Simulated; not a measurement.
C4H6F2 at 11 levels of theory: results, times and hardware

C4H6F2 (SMILES CC(F)=C(C)F) has 12 atoms, and is taken here as neutral and with spin multiplicity 1. A run at the CCSD(T)/def2-TZVPP level (270 basis functions) took 5.6 min, on 4 threads of an Arm Neoverse V1.

Neighbour distances: C–F 1.35 Å, C–C 1.33 to 1.48 Å, C–H 1.09 Å. Single points, computed with an electronic-structure code. Hardware for each run: 4 threads of an Arm Neoverse V1.

Method        Basis                       Energy (hartree)  Correlation energy (hartree)  HOMO–LUMO gap (eV)  Wall time  Notes
LDA           def2-TZVPP (270 functions)  −353.12580        –                             5.24                1.3 s
revPBE-D4     def2-TZVPP (270 functions)  −355.76051        –                             5.30                2.2 s
B97M-V        def2-TZVPP (270 functions)  −355.78263        –                             5.87                10 s
r²SCAN-D4     def2-TZVPP (270 functions)  −355.67343        –                             5.75                5.5 s      also forces
CAM-B3LYP-D4  def2-TZVPP (270 functions)  −355.72384        –                             10.07               3.4 s
HSE06-D4      def2-TZVPP (270 functions)  −355.45656        –                             6.79                3.5 s
PBE0-D4       def2-TZVPP (270 functions)  −355.47429        –                             7.57                3.0 s
PBE-QIDH      def2-TZVPP (270 functions)  −355.41743        –                             –                   7.0 s      6 frozen orbitals
MP2           def2-QZVPP (522 functions)  −355.22879        −1.24855                      –                   30 s       6 frozen orbitals
RPA@PBE       def2-TZVPP (270 functions)  −355.72781        −1.82995                      –                   6.5 s      6 frozen orbitals
CCSD(T)       def2-TZVPP (270 functions)  −355.20228        −1.23767                      –                   5.6 min    6 frozen orbitals

With matching settings and hardware, PBE-QIDH/def2-TZVPP took about 5.4 times as long as LDA/def2-TZVPP, RPA@PBE/def2-TZVPP about 5.0 times and CCSD(T)/def2-TZVPP about 260 times. No ratio to LDA/def2-TZVPP is drawn for r²SCAN-D4/def2-TZVPP or MP2/def2-QZVPP, since the runs differ in settings.

The CCSD(T)/def2-TZVPP run was launched with:
    dft run in.yaml --threads 4 --pin off --events-out ev --progress --plain --max-ram 10444MiB

Times are wall-clock times, each measured once on a shared host, where other jobs can slow it. The times of the program are those of a development build of December 2026. Unless noted, its times include a search for a lower state from other starts. The results hold for the settings shown, and need not be converged.
